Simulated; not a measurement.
# How long does HSE06 take for LuAlO3?

The system is a crystal of composition LuAlO3. A run at the HSE06 level (20 atoms, 4×2×4 k mesh) finished in 3.7 min, on one NVIDIA H100 GPU and 2 threads of an AMD EPYC 7R13 (Zen 3). Every run below took under five minutes.

Cell: 20 atoms, space group Pnma, edges of 5.329, 7.307 and 5.094 Å, angles of 90°, 9.92 Å³ per atom. Single points with forces, stress and bands on a path, run with an electronic-structure code. Settings: no spin polarisation. Each one ran with one NVIDIA H100 GPU and 2 threads of an AMD EPYC 7R13 (Zen 3).

| Method | Basis | k mesh | Gap (eV) | Pressure (GPa) | Largest force (eV/Å) | Wall time | Notes |
| --- | --- | --- | --- | --- | --- | --- | --- |
| PBE | PAW, 420 eV | 6×4×6 | 5.94 | 6.4 | 0.047 | 41 s |  |
| r²SCAN | PAW, 500 eV | 6×4×6 | 6.78 | 0.0 | 0.001 | 40 s |  |
| HSE06 | PAW, 420 eV | 4×2×4 | 7.76 | 0.4 | 0.061 | 3.7 min |  |
| PBE0 | PAW, 420 eV | 4×2×4 | 8.50 | 0.5 | 0.064 | 2.8 min | also fields on a grid |

No ratio to PBE is drawn for r²SCAN, HSE06 or PBE0, since the runs differ in settings.

Starting cell: 20 atoms, space group Pnma, edges of 5.382, 7.387 and 5.141 Å, angles of 90°, 10.22 Å³ per atom. Relaxation of cell and atoms, run with an electronic-structure code. Settings: plane waves to 500 eV with PAW; a 4×4×4 k mesh; no spin polarisation. r²SCAN took 27 s on one NVIDIA H100 GPU and 2 threads of an AMD EPYC 7R13 (Zen 3). Result: relaxed volume 9.92 Å³/atom, gap 6.78 eV.

Times are wall-clock times, each measured once on a host shared with other jobs, which makes it rough. Other jobs may have used the GPU too. The program was a development build of December 2026, and later builds may differ in speed. Gaps are read on the k mesh, which can miss the band edges. Results belong to these settings; their convergence is not shown here.
